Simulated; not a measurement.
How long does RPA@PBE take for Nb2O2?

Nb2O2 has 4 atoms, and is taken here as neutral and with spin multiplicity 3, which need not be its ground state. A run at the RPA@PBE/def2-TZVP level (142 basis functions) finished in 5.5 s, on 4 threads of an Arm Neoverse V2, building on an earlier run. Every run below took under a minute.

Neighbour distances: Nb–Nb 2.79 Å, Nb–O 1.67 Å. Single points, run with an electronic-structure code. Settings: unrestricted; no search from other starts. Each one ran with 4 threads of an Arm Neoverse V2.

Method     Basis                      Energy (hartree)  Correlation energy (hartree)  Wall time  Notes
PBE-D4     def2-TZVP (142 functions)  −264.37400        –                             6.0 s      core potential; started from an earlier run
revPBE-D4  def2-TZVP (142 functions)  −264.54205        –                             6.5 s      core potential; started from an earlier run
B97M-V     def2-TZVP (142 functions)  −264.40825        –                             14 s       core potential; started from an earlier run
r²SCAN-D4  def2-TZVP (142 functions)  −264.44233        –                             14 s       core potential; started from an earlier run
HF         STO-3G (64 functions)      −7579.70010       –                             2.4 s
B3LYP-D4   def2-TZVP (142 functions)  −264.48946        –                             7.5 s      core potential; started from an earlier run
PBE0-D4    def2-TZVP (142 functions)  −264.25937        –                             7.0 s      core potential; started from an earlier run
PBE-QIDH   def2-TZVP (142 functions)  −264.05599        –                             7.5 s      2 frozen orbitals; core potential; started from an earlier run
RPA@PBE    def2-TZVP (142 functions)  −264.14377        −1.80228                      5.5 s      2 frozen orbitals; core potential; started from an earlier run

No ratio to PBE-D4/def2-TZVP is drawn for the higher levels, because of a start from an earlier run. ⟨S²⟩ of the unrestricted determinant reaches 3.27, against 2.00 for a pure spin state.

The RPA@PBE/def2-TZVP run was launched with:
    dft run in.yaml --threads 4 --pin off --events-out ev --progress --plain --max-ram 3916MiB

Each time is the wall time of a single run on a host shared with other jobs, which makes it rough. The times of the program are those of a development build of December 2026. The results hold for the settings shown, and need not be converged.
